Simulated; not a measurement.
# The cost of calculations on FeNF4

FeNF4 has 6 atoms, and is taken here with a charge of −1 and with spin multiplicity 1. A run at the RPA@PBE/def2-SVPD level (146 basis functions) finished in 5.5 s, on 4 threads of an Intel Xeon at 2.5 GHz, building on an earlier run. Every run below took under ten seconds.

Neighbour distances: Fe–F 1.80 Å, Fe–N 1.47 Å. Single points, computed with an electronic-structure code. Settings: no search from other starts. Each one ran with 4 threads of an Intel Xeon at 2.5 GHz.

| Method | Basis | Energy (hartree) | Correlation energy (hartree) | HOMO–LUMO gap (eV) | Wall time | Notes |
| --- | --- | --- | --- | --- | --- | --- |
| PBE-D4 | def2-SVPD (146 functions) | −1716.85430 | – | 1.24 | 2.5 s | started from an earlier run |
| r²SCAN-D4 | def2-TZVPD (245 functions) | −1717.97414 | – | 1.72 | 7.0 s | started from an earlier run |
| HF | 6-31G (72 functions) | −1714.12974 | – | 12.43 | 1.9 s |  |
| B3LYP-D4 | 6-31G (72 functions) | −1717.72980 | – | 3.95 | 2.4 s |  |
| PBE0-D4 | def2-SVPD (146 functions) | −1716.74439 | – | 4.72 | 3.7 s | started from an earlier run |
| RPA@PBE | def2-SVPD (146 functions) | −1716.00973 | −2.31747 | – | 5.5 s | 10 frozen orbitals; started from an earlier run |

On like hardware and at like settings, B3LYP-D4/6-31G took about 1.3 times as long as HF/6-31G. No ratio to HF/6-31G is drawn for PBE0-D4/def2-SVPD or RPA@PBE/def2-SVPD, since the runs differ in settings.

The RPA@PBE/def2-SVPD run was launched with `dft run in.yaml --threads 4 --pin off --events-out ev --progress --plain --max-ram 3916MiB`.

Times are wall-clock times, each measured once on a host shared with other jobs, which makes it rough. The times of the program are those of a development build of December 2026. The results hold for the settings shown, and need not be converged.
